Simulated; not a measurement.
# What PBE and r²SCAN cost for TaSn2

The system is a crystal of composition TaSn2. A relaxation of cell and atoms at the r²SCAN level (12 atoms, 5×5×5 k mesh) needed 1.7 min, on 4 threads of an Intel Xeon Platinum 8488C (Sapphire Rapids). Every run below took under five minutes.

Starting cell: 12 atoms, space group Fddd, edges of 10.768, 9.993 and 5.651 Å, angles of 81.9°, 66.8° and 31.3°, 22.04 Å³ per atom. Relaxations of cell and atoms, computed with an electronic-structure code. Settings: no spin polarisation.

| Method | Basis | k mesh | Relaxed volume (Å³/atom) | Gap (eV) | Wall time | Hardware |
| --- | --- | --- | --- | --- | --- | --- |
| PBE | PAW, 420 eV | 4×4×4 | 22.71 | none | 3.3 min | 1 thread, Intel Xeon Platinum 8259CL (Cascade Lake) |
| r²SCAN | PAW (an earlier set), 500 eV | 5×5×5 | 22.37 | none | 1.7 min | 4 threads, Intel Xeon Platinum 8488C (Sapphire Rapids) |

No ratio is drawn from the two times, since the runs differ in hardware and settings.

The r²SCAN run was launched with `dft run input.yaml --threads 4 --pin off --max-ram 10240MiB --backend cpu --events-out ev --progress --plain --runs-dir out`.

Each time is the wall time of a single run on a host shared with other jobs, which makes it rough. The program was a development build of December 2026, and later builds may differ in speed. The results hold for the settings shown, and need not be converged.
